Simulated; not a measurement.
# C4H12Si2 at 3 levels of theory: results, times and hardware

C4H12Si2 (SMILES [SiH3]C[SiH]1CCC1) has 18 atoms, and is taken here as neutral and with spin multiplicity 1. A run at the CCSD(T)/def2-SVP level (152 basis functions) needed 29 s, on 4 threads of an Arm Neoverse V1. Every run below took under a minute.

Neighbour distances: Si–C 1.89 to 1.91 Å, C–C 1.56 Å, Si–H 1.51 Å, C–H 1.11 Å. Single points, run with an electronic-structure code. Each run used 4 threads of an Arm Neoverse V1.
- MP2 (def2-TZVPP, 376 functions; 14 frozen orbitals): 11 s; energy −737.33733 hartree, correlation energy −0.94542 hartree
- CCSD(T) (def2-SVP, 152 functions; 14 frozen orbitals): 29 s; energy −736.89738 hartree, correlation energy −0.88171 hartree

No ratio is drawn from the two times, since the runs differ in settings.

Another geometry was used too. Neighbour distances: Si–C 1.90 to 1.91 Å, C–C 1.54 Å, Si–H 1.46 to 1.47 Å, C–H 1.09 Å. Single point, run with an electronic-structure code. Settings: def2-SVP (152 functions); no search from other starts. r²SCAN-D4 took 2.2 s on 4 threads of an Arm Neoverse V1. Result: energy −738.16723 hartree.

The CCSD(T)/def2-SVP run was launched with `dft run input.yaml --threads 4 --pin off --max-ram 7830MiB --events-out events.jsonl --progress --plain --runs-dir runs`.

Times are wall-clock times, each measured once on a host shared with other jobs, which makes it rough. The program was a development build of December 2026, and later builds may differ in speed. Unless noted, its times include a search for a lower state from other starts. Results belong to these settings; their convergence is not shown here.
